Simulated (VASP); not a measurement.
# ScAl3N4 at 2 levels of theory: results, times and hardware

The system is a crystal of composition ScAl3N4. A relaxation of cell and atoms at the r²SCAN level (8 atoms, 6×6×6 k mesh) needed 69 min in VASP, with 1 MPI rank on an Intel Xeon Platinum 8488C (Sapphire Rapids).

Starting cell: 8 atoms, space group Imm2, edges of 3.221, 5.580 and 6.000 Å, angles of 117.7°, 105.6° and 90°, 11.37 Å³ per atom. Relaxations of cell and atoms, computed with VASP 6.6.1. Settings: plane waves to 600 eV with PAW (Al, N, Sc_sv); a 6×6×6 k mesh; no spin polarisation.
- PBE: 20 min with 1 MPI rank on an AMD EPYC (Zen 5); relaxed volume 10.86 Å³/atom, gap 2.57 eV
- r²SCAN: 69 min with 1 MPI rank on an Intel Xeon Platinum 8488C (Sapphire Rapids); relaxed volume 10.66 Å³/atom, gap 3.06 eV

No cost ratio is given, since the runs differ in hardware and settings. The cell relaxes to 10.66 Å³ per atom with r²SCAN, against 10.86 with PBE. The time of r²SCAN includes a first step with PBE, which took 90 s.

Each step of the r²SCAN run was launched with `mpirun -np 1 vasp_std > vasp.out`.

Each time is the wall time of a single run on a shared host, where other jobs can slow it. Gaps are read on the k mesh, which can miss the band edges. The results hold for the settings shown, and need not be converged.
